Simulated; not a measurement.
# Timings for LiPNH: PBE0 and CCSD(T)

LiPNH (SMILES [Li-]1[NH+]=[P]1) has 4 atoms, and is taken here as neutral and with spin multiplicity 3, which need not be its ground state. A run at the CCSD(T)/def2-TZVPP level (106 basis functions) needed 13 s, on 1 thread of an Intel Xeon Platinum 8488C (Sapphire Rapids). Every run below took under a minute.

Neighbour distances: P–N 1.65 Å, Li–P 2.46 Å, Li–N 1.79 Å, N–H 1.01 Å. Single point, computed with an electronic-structure code. Settings: def2-TZVPP (106 functions); unrestricted. CCSD(T) (6 frozen orbitals) took 13 s on 1 thread of an Intel Xeon Platinum 8488C (Sapphire Rapids). Result: energy −403.65020 hartree, correlation energy −0.40402 hartree.

Another geometry was used too. Neighbour distances: P–N 1.62 Å, Li–P 2.28 Å, Li–N 1.80 Å, N–H 1.02 Å. Single point, computed with an electronic-structure code. Settings: def2-TZVPD (106 functions); unrestricted. PBE0 took 2.3 s on 1 thread of an Intel Xeon Platinum 8488C (Sapphire Rapids). Result: energy −404.01993 hartree.

The CCSD(T)/def2-TZVPP run was launched with `dft run input.yaml --threads 1 --pin off --max-ram 2610MiB --events-out events.jsonl --progress --plain --runs-dir runs`.

Times are wall-clock times, each measured once on a shared host, where other jobs can slow it. The program was a development build of December 2026, and later builds may differ in speed. Unless noted, its times include a search for a lower state from other starts. The results hold for the settings shown, and need not be converged.
